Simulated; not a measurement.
# What HF and r²SCAN cost for SnH4Se3

SnH4Se3 (SMILES [SeH][Se][Se][SnH3]) has 8 atoms, and is taken here as neutral and with spin multiplicity 1. A run at the r²SCAN-D4/def2-SVP level (142 basis functions) finished in 5.4 s, on 2 threads of an AMD EPYC 7R43 (Zen 3). Every run below took under ten seconds.

Neighbour distances: Sn–Se 2.54 Å, Se–Se 2.29 to 2.32 Å, Sn–H 1.67 to 1.68 Å, Se–H 1.45 Å. Single points, run with an electronic-structure code. Each one ran with 2 threads of an AMD EPYC 7R43 (Zen 3).
- r²SCAN-D4 (def2-SVP, 142 functions; no search from other starts; core potential): 5.4 s; energy −7420.57658 hartree, HOMO–LUMO gap 3.47 eV
- HF (STO-3G, 85 functions): 3.3 s; energy −13086.38664 hartree

No ratio is drawn from the two times, since the runs differ in settings.

The r²SCAN-D4/def2-SVP run was launched with `dft run input.yaml --threads 2 --pin off --max-ram 6090MiB --events-out events.jsonl --progress --plain --runs-dir runs`.

Times are wall-clock times, each measured once on a shared host, where other jobs can slow it. The program was a development build of December 2026, and later builds may differ in speed. Unless noted, its times include a search for a lower state from other starts. The results hold for the settings shown, and need not be converged.
